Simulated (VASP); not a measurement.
Timings for PtTl: PBE, r²SCAN and more

The system is a crystal of composition PtTl. A relaxation of cell and atoms at the r²SCAN level (6 atoms, 5×5×7 k mesh) needed 69 min in VASP, with 1 MPI rank on an AMD EPYC (Zen 5).

Starting cell: 6 atoms, space group P6/mmm, edges of 6.758, 6.758 and 3.852 Å, angles of 90°, 90° and 120°, 25.39 Å³ per atom. Relaxations of cell and atoms, run with VASP 6.6.1. Settings: a 5×5×7 k mesh; no spin polarisation. Each one ran with 1 MPI rank on an AMD EPYC (Zen 5).

Method  Basis                   Relaxed volume (Å³/atom)  Gap (eV)  Wall time
PBE     PAW (Pt, Tl_d), 500 eV  24.94                     none      7.6 min
PBEsol  PAW (Pt, Tl_d), 500 eV  23.16                     none      9.2 min
r²SCAN  PAW (Pt, Tl_d), 550 eV  24.13                     none      69 min

No ratio to PBE is drawn for r²SCAN, since the runs differ in settings. The time of r²SCAN includes a first relaxation with PBE, which took 13 min.

Each step of the r²SCAN run was launched with:
    mpirun -np 1 vasp_std > vasp.out

Each time is the wall time of a single run on a host shared with other jobs, which makes it rough. Results belong to these settings; their convergence is not shown here.
